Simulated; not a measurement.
InGeSiH2 at 2 levels of theory: results, times and hardware

InGeSiH2 (SMILES [Ge][Si][In].[H].[H]) has 5 atoms, and is taken here as neutral and with spin multiplicity 2. A run at the r²SCAN-D4/def2-SVP level (86 basis functions) took 8.7 s, on 1 thread of an Arm Neoverse V1. Every run below took under ten seconds.

Neighbour distances: In–Si 2.87 Å, Ge–Si 2.43 Å. No bond of normal length joins InGeSi, H and H, which come within 2.00 Å. Single points, computed with an electronic-structure code. Settings: unrestricted. Hardware for each run: 1 thread of an Arm Neoverse V1.

Method     Basis                    Energy (hartree)  Wall time  Notes
r²SCAN-D4  def2-SVP (86 functions)  −2557.41732       8.7 s      no search from other starts; core potential
HF         STO-3G (56 functions)    −8021.13963       6.0 s

No ratio is drawn from the two times, since the runs differ in settings.

The r²SCAN-D4/def2-SVP run was launched with:
    dft run input.yaml --threads 1 --pin off --max-ram 2610MiB --events-out events.jsonl --progress --plain --runs-dir runs

Times are wall-clock times, each measured once on a shared host, where other jobs can slow it. The program was a development build of December 2026, and later builds may differ in speed. Unless noted, its times include a search for a lower state from other starts. The results hold for the settings shown, and need not be converged.
